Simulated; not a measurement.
# How long does CCSD(T) take for InBSiH6O?

InBSiH6O has 10 atoms, and is taken here as neutral and with spin multiplicity 1. A run at the CCSD(T)/def2-SVP level (102 basis functions) finished in 6.9 s, on 2 threads of an Intel Xeon Platinum 8488C (Sapphire Rapids). Every run below took under ten seconds.

Neighbour distances include: Si–O 1.72 Å, B–O 1.36 Å, In–H 1.89 Å, Si–H 1.48 to 1.50 Å. No bond of normal length joins BSiH5O and InH, which come within 2.56 Å. Single points, computed with an electronic-structure code. Settings: core potential. Each one ran with 2 threads of an Intel Xeon Platinum 8488C (Sapphire Rapids).

| Method | Basis | Energy (hartree) | Correlation energy (hartree) | Wall time | Notes |
| --- | --- | --- | --- | --- | --- |
| MP2 | def2-TZVPP (238 functions) | −582.04707 | −0.75358 | 6.0 s | 11 frozen orbitals |
| CCSD(T) | def2-SVP (102 functions) | −581.58439 | −0.52283 | 6.9 s | 11 frozen orbitals |

No ratio is drawn from the two times, since the runs differ in settings.

Another geometry was used too. Neighbour distances include: Si–O 1.62 Å, B–O 1.32 Å, In–H 2.02 Å, Si–H 1.46 to 1.47 Å. No bond of normal length joins BSiH5O and InH, which come within 2.89 Å. Single point, run with an electronic-structure code. Settings: def2-SVP (102 functions); no search from other starts; core potential. r²SCAN-D4 took 1.3 s on 2 threads of an Intel Xeon Platinum 8488C (Sapphire Rapids). Result: energy −583.13519 hartree, HOMO–LUMO gap 2.72 eV.

The CCSD(T)/def2-SVP run was launched with `dft run input.yaml --threads 2 --pin off --max-ram 4350MiB --events-out events.jsonl --progress --plain --runs-dir runs`.

Times are wall-clock times, each measured once on a shared host, where other jobs can slow it. The times of the program are those of a development build of December 2026. Unless noted, its times include a search for a lower state from other starts. Results belong to these settings; their convergence is not shown here.
